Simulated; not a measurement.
# C4H6OS: results and run times by method

C4H6OS (SMILES CC(O)=CC=S) has 12 atoms, and is taken here as neutral and with spin multiplicity 1. A run at the CCSD(T)/def2-TZVPP level (281 basis functions) took 4.3 min, on 4 threads of an Intel Xeon Platinum 8488C (Sapphire Rapids). Every run below took under five minutes.

Neighbour distances include: C–S 1.63 Å, C–O 1.35 Å, C–C 1.35 to 1.49 Å, O–H 0.96 Å. Single points, run with an electronic-structure code. Each run used 4 threads of an Intel Xeon Platinum 8488C (Sapphire Rapids).

| Method | Basis | Energy (hartree) | Correlation energy (hartree) | HOMO–LUMO gap (eV) | Dipole (D) | Wall time | Notes |
| --- | --- | --- | --- | --- | --- | --- | --- |
| PBE-D4 | def2-TZVPP (281 functions) | −629.08420 | – | 1.86 | 6.20 | 2.9 s | also forces |
| r²SCAN-D4 | def2-TZVPP (281 functions) | −629.37381 | – | 2.16 | 6.45 | 4.2 s | also forces |
| B3LYP-D4 | def2-TZVPP (281 functions) | −629.56650 | – | 3.48 | 6.18 | 4.6 s | also forces |
| PBE0-D4 | def2-TZVPP (281 functions) | −629.12597 | – | 3.89 | – | 3.5 s |  |
| ωB97X-V | def2-TZVPP (281 functions) | −629.38885 | – | 8.32 | – | 6.5 s |  |
| B2PLYP | def2-TZVPP (281 functions) | −629.20937 | – | – | – | 8.0 s | 10 frozen orbitals |
| MP2 | def2-QZVPP (535 functions) | −628.58240 | −1.13442 | – | – | 35 s | 10 frozen orbitals |
| CCSD(T) | def2-TZVPP (281 functions) | −628.57778 | −1.15166 | – | – | 4.3 min | 10 frozen orbitals |

At the same numerical settings on the same kind of machine, r²SCAN-D4/def2-TZVPP took about 1.5 times as long as PBE-D4/def2-TZVPP, and B3LYP-D4/def2-TZVPP about 1.6 times. No ratio to PBE-D4/def2-TZVPP is drawn for the other higher levels, since the runs differ in settings.

The CCSD(T)/def2-TZVPP run was launched with `dft run in.yaml --threads 4 --pin off --events-out ev --progress --plain --max-ram 10444MiB`.

Each time is the wall time of a single run on a host shared with other jobs, which makes it rough. The program was a development build of December 2026, and later builds may differ in speed. Unless noted, its times include a search for a lower state from other starts. Results belong to these settings; their convergence is not shown here.
